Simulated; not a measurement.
# The cost of calculations on C8H12Zr

C8H12Zr has 21 atoms, and is taken here as neutral and with spin multiplicity 1. A run at the RPA@PBE/def2-TZVP level (360 basis functions) finished in 22 s, on 4 threads of an Arm Neoverse V1, building on an earlier run. Every run below took under a minute.

Neighbour distances: Zr–C 2.21 to 2.90 Å, C–C 1.36 Å, C–H 1.11 Å. Single points, computed with an electronic-structure code. Settings: no search from other starts. Each run used 4 threads of an Arm Neoverse V1.

| Method | Basis | Energy (hartree) | Correlation energy (hartree) | HOMO–LUMO gap (eV) | Wall time | Notes |
| --- | --- | --- | --- | --- | --- | --- |
| PBE-D4 | def2-TZVP (360 functions) | −358.71464 | – | 3.87 | 6.0 s | core potential; started from an earlier run |
| r²SCAN-D4 | def2-TZVP (360 functions) | −358.94690 | – | 4.28 | 14 s | core potential; started from an earlier run; also forces |
| HF | STO-3G (79 functions) | −3809.28932 | – | 13.08 | 0.80 s |  |
| CAM-B3LYP-D4 | def2-TZVP (360 functions) | −358.89351 | – | 8.51 | 13 s | core potential; started from an earlier run |
| PBE0-D4 | def2-TZVP (360 functions) | −358.71773 | – | 6.07 | 12 s | core potential; started from an earlier run |
| ωB97M-V | def2-TZVP (360 functions) | −358.86649 | – | 10.25 | 30 s | core potential; started from an earlier run |
| MP2 | def2-TZVP (360 functions) | −358.03553 | −1.58951 | – | 14 s | 8 frozen orbitals; core potential; started from an earlier run |
| RPA@PBE | def2-TZVP (360 functions) | −358.92065 | −2.58022 | – | 22 s | 8 frozen orbitals; core potential; started from an earlier run |

No ratio to PBE-D4/def2-TZVP is drawn for the higher levels, because of different settings or a start from an earlier run.

The RPA@PBE/def2-TZVP run was launched with `dft run in.yaml --threads 4 --pin off --events-out ev --progress --plain --max-ram 4787MiB`.

Each time is the wall time of a single run on a shared host, where other jobs can slow it. The program was a development build of December 2026, and later builds may differ in speed. Results belong to these settings; their convergence is not shown here.
